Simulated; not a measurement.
# C4H2F4 at 2 levels of theory: results, times and hardware

C4H2F4 has 10 atoms, and is taken here with a charge of +1 and with spin multiplicity 2. A run at the ωB97M-V/x2c-TZVPPall level (276 basis functions) finished in 47 s, on 8 threads of an Arm Neoverse V1. Every run below took under a minute.

Neighbour distances: C–F 1.31 to 1.36 Å, C–C 1.33 to 1.56 Å, C–H 1.08 to 1.09 Å. Single points with forces, run with an electronic-structure code. Settings: unrestricted. Each one ran with 8 threads of an Arm Neoverse V1.
- ωB97 (cc-pVTZ-DK, 268 functions; no search from other starts): 7.0 s; energy −553.06803 hartree
- ωB97M-V (x2c-TZVPPall, 276 functions): 47 s; energy −553.02744 hartree

No cost ratio is given, since the runs differ in settings.

The ωB97M-V/x2c-TZVPPall run was launched with `dft run in.yaml --threads 8 --pin off --events-out ev --progress --plain --max-ram 18278MiB`.

Times are wall-clock times, each measured once on a host shared with other jobs, which makes it rough. The times of the program are those of a development build of December 2026. Unless noted, its times include a search for a lower state from other starts. The results hold for the settings shown, and need not be converged.
